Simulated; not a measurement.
How long does CCSD(T) take for C3H4Si?

C3H4Si has 8 atoms, and is taken here as neutral and with spin multiplicity 1. A run at the CCSD(T)/def2-TZVPP level (191 basis functions) finished in 31 s, on 2 threads of an AMD EPYC 7B13 (Zen 3).

Neighbour distances: Si–C 1.70 Å, C–C 1.34 to 1.44 Å, C–H 1.08 to 1.12 Å. Single points, run with an electronic-structure code. Settings: def2-TZVPP (191 functions). Each one ran with 2 threads of an AMD EPYC 7B13 (Zen 3).

Method     Energy (hartree)  Correlation energy (hartree)  HOMO–LUMO gap (eV)  Wall time  Notes
PBE-D4     −405.86090        –                             –                   1.5 s
r²SCAN-D4  −406.05726        –                             –                   2.9 s
B3LYP-D4   −406.19650        –                             –                   1.9 s
PBE0-D4    −405.89383        –                             3.67                2.2 s
ωB97M-V    −406.08578        –                             –                   6.0 s
CCSD(T)    −405.45002        −0.64664                      –                   31 s       8 frozen orbitals

On like hardware and at like settings, r²SCAN-D4 took about 1.9 times as long as PBE-D4, ωB97M-V about 4.0 times and CCSD(T) about 21 times.

The CCSD(T) run was launched with:
    dft run in.yaml --threads 2 --pin off --events-out ev --progress --plain --max-ram 4352MiB

Each time is the wall time of a single run on a shared host, where other jobs can slow it. The times of the program are those of a development build of December 2026. Unless noted, its times include a search for a lower state from other starts. Results belong to these settings; their convergence is not shown here.
